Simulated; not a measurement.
# GdFeSi at 2 levels of theory: results, times and hardware

The system is a crystal of composition GdFeSi. A relaxation of cell and atoms at the r²SCAN level (6 atoms, 8×8×4 k mesh) needed 92 s, on 8 threads of an Arm Neoverse V2.

Starting cell: 6 atoms, space group P4/nmm, edges of 4.051, 4.051 and 7.287 Å, angles of 90°, 19.93 Å³ per atom. Relaxation of cell and atoms, run with an electronic-structure code. Further output: populations. Settings: plane waves to 500 eV with PAW; an 8×8×4 k mesh; spin-polarised. r²SCAN took 92 s on 8 threads of an Arm Neoverse V2. Result: relaxed volume 18.54 Å³/atom, no gap, net moment 20.58 μB.

Starting cell: 6 atoms, space group P4/nmm, edges of 4.057, 4.057 and 6.389 Å, angles of 90°, 17.52 Å³ per atom. Relaxation of cell and atoms, computed with an electronic-structure code. Further output: populations. Settings: plane waves to 420 eV with PAW; an 8×8×6 k mesh; spin-polarised. PBEsol took 60 s on 8 threads of an Arm Neoverse V2. Result: relaxed volume 17.40 Å³/atom, no gap, net moment 14.90 μB.

The r²SCAN run was launched with `dft run input.yaml --threads 8 --pin off --max-ram 14336MiB --backend cpu --events-out ev --progress --plain --runs-dir out`.

Each time is the wall time of a single run on a host shared with other jobs, which makes it rough. The program was a development build of December 2026, and later builds may differ in speed. Some runs may not have reached the lowest state. The results hold for the settings shown, and need not be converged.
